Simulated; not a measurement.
# How long does RPA@PBE take for Hf2H6SO6?

Hf2H6SO6 has 15 atoms, and is taken here as neutral and with spin multiplicity 1. A run at the RPA@PBE/def2-TZVP level (339 basis functions) took 9.5 s, on one NVIDIA H100 GPU and 2 threads of an AMD EPYC 7R13 (Zen 3), building on an earlier run. Every run below took under a minute.

Neighbour distances: Hf–Hf 3.44 Å, Hf–S 2.39 to 2.57 Å, Hf–O 1.93 to 2.33 Å, O–H 0.96 to 0.97 Å. Single points, run with an electronic-structure code. Settings: def2-TZVP (339 functions); no search from other starts; core potential; started from an earlier run. Each one ran with one NVIDIA H100 GPU and 2 threads of an AMD EPYC 7R13 (Zen 3).

| Method | Energy (hartree) | Correlation energy (hartree) | HOMO–LUMO gap (eV) | Dipole (D) | Wall time | Notes |
| --- | --- | --- | --- | --- | --- | --- |
| LDA | −945.13461 | – | 4.02 | – | 7.0 s |  |
| PBE-D4 | −949.35395 | – | 4.13 | – | 12 s |  |
| r²SCAN-D4 | −949.76085 | – | 4.65 | 1.67 | 11 s | also forces |
| PBE0-D4 | −949.30626 | – | 6.10 | – | 11 s |  |
| ωB97X-V | −949.68224 | – | 10.26 | – | 13 s |  |
| PBE-QIDH | −948.96941 | – | – | – | 9.0 s | 11 frozen orbitals |
| MP2 | −948.11845 | −2.19578 | – | – | 8.5 s | 11 frozen orbitals |
| RPA@PBE | −949.04704 | −3.27204 | – | – | 9.5 s | 11 frozen orbitals |

No ratio to PBE-D4 is drawn for the higher levels, because of different settings or a start from an earlier run.

The RPA@PBE run was launched with `dft run in.yaml --threads 2 --pin off --events-out ev --progress --plain --max-ram 32768MiB --backend cuda --devices 0, --max-vram 18GiB`.

Times are wall-clock times, each measured once on a shared host, where other jobs can slow it. Other jobs may have used the GPU too. The program was a development build of December 2026, and later builds may differ in speed. The results hold for the settings shown, and need not be converged.
